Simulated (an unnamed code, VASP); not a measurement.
In6Ga6P12 at 2 levels of theory: results, times and hardware

The system is an interface cell of composition In6Ga6P12. A run at the HSE06 level (24 atoms, 4×4×1 k mesh) took 94 s in the unnamed code, on one NVIDIA H100 GPU and 4 threads of an AMD EPYC 7R13 (Zen 3).

Cell: 24 atoms, edges of 3.846, 3.846 and 35.326 Å, angles of 90°. Single point with forces, populations and analysis of states, computed with the unnamed code. Settings: plane waves to 420 eV with PAW; a 4×4×1 k mesh; no spin polarisation. HSE06 took 94 s on one NVIDIA H100 GPU and 4 threads of an AMD EPYC 7R13 (Zen 3). Result: gap 1.81 eV, largest force 0.039 eV/Å.

Another structure of this composition: 24 atoms, edges of 6.316, 3.833 and 21.412 Å, angles of 90°. Single point with forces and stress, run with VASP 6.6.1. Settings: plane waves to 400 eV with PAW (Ga_d, In_d, P); a 4×6×1 k mesh; no spin polarisation; PBEsol. Result: gap 0.34 eV, largest force 0.007 eV/Å.

The HSE06 run was launched with:
    dft run in.yaml --threads 4 --pin off --max-ram 42750MiB --runs-dir r --events-out ev --progress --plain --backend cuda --devices 0, --max-vram 37GiB

Each time is the wall time of a single run on a host shared with other jobs, which makes it rough. Other jobs may have used the GPU too. The times of the unnamed code are those of a development build of December 2026. Gaps lie between the cell's highest filled and lowest empty level on the k mesh. Results belong to these settings; their convergence is not shown here.
